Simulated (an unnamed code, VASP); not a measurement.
# Na3GaF6: PBEsol and r²SCAN

The system is a crystal of composition Na3GaF6. A relaxation of cell and atoms at the r²SCAN+rVV10 level (10 atoms, 6×6×6 k mesh) took 94 s in the unnamed code, on 4 threads of an Arm Neoverse V1.

Starting cell: 10 atoms, space group R3, edges of 5.764 Å, angles of 57.6°, 12.80 Å³ per atom. Relaxation of cell and atoms, computed with the unnamed code. Further output: fields on a grid. Settings: plane waves to 500 eV with PAW; a 6×6×6 k mesh; no spin polarisation. r²SCAN+rVV10 took 94 s on 4 threads of an Arm Neoverse V1. Result: relaxed volume 12.30 Å³/atom, gap 7.09 eV.

The cell is the same as at the start above. Single point with forces and stress, computed with VASP 6.6.1. Settings: plane waves to 600 eV with PAW (F, Ga_d, Na_pv); a 4×4×4 k mesh; no spin polarisation; PBEsol. Result: gap 6.01 eV, pressure 0.1 GPa, largest force 0.064 eV/Å.

The r²SCAN+rVV10 run was launched with `dft run input.yaml --threads 4 --pin off --max-ram 4608MiB --backend cpu --events-out ev --progress --plain --runs-dir out`.

Times are wall-clock times, each measured once on a host shared with other jobs, which makes it rough. The unnamed code was a development build of December 2026, and later builds may differ in speed. Gaps are read on the k mesh, which can miss the band edges. Results belong to these settings; their convergence is not shown here.
